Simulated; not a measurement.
# CCuO: results and run times by method

CCuO has 3 atoms, and is taken here with a charge of −1 and with spin multiplicity 3, which need not be its ground state. A run at the PBE0-D4/def2-TZVPD level (125 basis functions) finished in 2.9 s, on 4 threads of an Arm Neoverse V2. Every run below took under ten seconds.

Neighbour distances: Cu–C 1.86 Å, C–O 1.15 Å. Single points, computed with an electronic-structure code. Settings: def2-TZVPD (125 functions); unrestricted; no search from other starts. Hardware for each run: 4 threads of an Arm Neoverse V2.

| Method | Energy (hartree) | Wall time | Notes |
| --- | --- | --- | --- |
| PBE-D4 | −1753.51758 | 1.4 s | started from an earlier run |
| r²SCAN-D4 | −1753.80852 | 5.5 s | started from an earlier run |
| PBE0-D4 | −1753.49774 | 2.9 s |  |

No ratio to PBE-D4 is drawn for r²SCAN-D4 or PBE0-D4, because of different settings or a start from an earlier run. The highest filled level lies above zero in at least one run, where the extra charge is then held only by the finite basis.

The PBE0-D4 run was launched with `dft run in.yaml --threads 4 --pin off --events-out ev --progress --plain --max-ram 3916MiB`.

Each time is the wall time of a single run on a shared host, where other jobs can slow it. The times of the program are those of a development build of December 2026. Results belong to these settings; their convergence is not shown here.
